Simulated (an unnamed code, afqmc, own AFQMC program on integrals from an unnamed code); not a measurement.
# The cost of calculations on RuO

RuO has 2 atoms, and is taken here with a charge of +1 and with spin multiplicity 2. A run at the CCSDT(Q)/def2-TZVPP level (87 basis functions) finished in 86 s in the unnamed code, on one NVIDIA H100 GPU and 2 threads of an AMD EPYC 7R13 (Zen 3).

Neighbour distances: Ru–O 1.61 Å. Single points, computed with the unnamed code. Settings: core potential.

| Method | Basis | Energy (hartree) | Correlation energy (hartree) | Wall time | Hardware | Notes |
| --- | --- | --- | --- | --- | --- | --- |
| PBE | def2-SVP (45 functions) | −169.59520 | – | 16 s | 1 thread, Arm Neoverse V2 | unrestricted |
| r²SCAN | def2-SVP (45 functions) | −169.63250 | – | 52 s | 1 thread, Arm Neoverse V2 | unrestricted |
| HF | def2-SVP (45 functions) | −168.52342 | – | 7.0 s | 1 thread, Arm Neoverse V2 | unrestricted |
| B3LYP | def2-SVP (45 functions) | −169.66133 | – | 16 s | 1 thread, Arm Neoverse V2 | unrestricted |
| PBE0 | def2-SVP (45 functions) | −169.53479 | – | 13 s | 1 thread, Arm Neoverse V2 | unrestricted |
| ωB97M-V | def2-SVP (45 functions) | −169.51938 | – | 49 s | 1 thread, Arm Neoverse V2 | unrestricted |
| B2PLYP | def2-SVP (45 functions) | −169.37475 | – | 74 s | 1 thread, Arm Neoverse V2 | 5 frozen orbitals; unrestricted |
| MP2 | def2-SVP (45 functions) | −168.91774 | −0.43907 | 3.2 s | 1 thread, Arm Neoverse V2 | 5 frozen orbitals; restricted open-shell; also forces |
| RPA@PBE | def2-SVP (45 functions) | −169.04026 | −0.58503 | 17 s | 1 thread, Arm Neoverse V2 | 5 frozen orbitals; unrestricted |
| SC-NEVPT2(3,7) | def2-SVP (45 functions) | −168.87110 | – | 19 s | 1 thread, Arm Neoverse V2 | frozen core; restricted open-shell |
| CCSD(T) | def2-SVP (45 functions) | −168.90389 | −0.42521 | 21 s | 1 thread, Arm Neoverse V2 | 5 frozen orbitals; restricted open-shell |
| CCSDT(Q) | def2-SVP (45 functions) | −168.90819 | −0.42951 | 88 s | 1 thread, Arm Neoverse V2 | 5 frozen orbitals; restricted open-shell |
| CCSDT(Q) | def2-TZVPP (87 functions) | −169.14986 | −0.53774 | 86 s | 1 × NVIDIA H100 + 2 threads, AMD EPYC 7R13 (Zen 3) | 5 frozen orbitals; restricted open-shell |

No ratio to PBE/def2-SVP is drawn for the higher levels, because of different hardware or settings or searches for a lower state. ⟨S²⟩ of the unrestricted determinant reaches 1.91, against 0.75 for a pure spin state. CCSDT(Q)/def2-SVP lies 4.30 millihartree below CCSD(T)/def2-SVP.

Another geometry was used too. Neighbour distances: Ru–O 1.67 Å. Single point, computed with afqmc (an in-house AFQMC program). Settings: def2-TZVP (71 functions); unrestricted; 13 correlated electrons; integrals made beforehand. AFQMC/HF (phaseless, with the HF trial state; statistical error 1.78 millihartree) result: energy −169.08540 hartree.

The CCSDT(Q)/def2-TZVPP run was launched with `dft run in.yaml --threads 2 --pin off --events-out ev --progress --plain --max-ram 24576MiB --backend cuda --devices 0, --max-vram 18GiB`.

Times are wall-clock times, each measured once on a host shared with other jobs, which makes it rough. Other jobs may have used the GPU too. The unnamed code was a development build of December 2026, and later builds may differ in speed. Unless noted, its times include a search for a lower state from other starts. The results hold for the settings shown, and need not be converged.
